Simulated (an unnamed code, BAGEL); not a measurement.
# The cost of calculations on B2H3SOCl

B2H3SOCl has 8 atoms, and is taken here with a charge of +1 and with spin multiplicity 2. A run at the ωB97/def2-mTZVPP level (131 basis functions) took 17 s in the unnamed code, on 2 threads of an Intel Xeon Platinum 8488C (Sapphire Rapids). Every run below took under a minute.

Neighbour distances include: B–Cl 1.75 Å, B–S 1.78 to 1.84 Å, B–O 1.35 Å, O–H 0.96 Å. Single point, computed with BAGEL 1.2.2. Settings: 6-31G* (84 functions); unrestricted; density fitting with qzvpp-jkfit. HF took 9.6 s on 1 thread of an Arm Neoverse V2. Result: energy −982.71161 hartree.

Another geometry was used too. Neighbour distances include: B–Cl 1.61 Å, B–S 1.78 to 2.05 Å, B–O 1.32 Å, O–H 0.91 Å. The geometry need not be a minimum. Single point, computed with the unnamed code. Settings: def2-mTZVPP (131 functions); unrestricted. ωB97 took 17 s on 2 threads of an Intel Xeon Platinum 8488C (Sapphire Rapids). Result: energy −984.86478 hartree.

The ωB97/def2-mTZVPP run was launched with `dft run in.yaml --threads 2 --pin off --events-out ev --progress --plain --max-ram 4352MiB`.

Each time is the wall time of a single run on a shared host, where other jobs can slow it. The unnamed code was a development build of December 2026, and later builds may differ in speed. Unless noted, its times include a search for a lower state from other starts. Results belong to these settings; their convergence is not shown here.
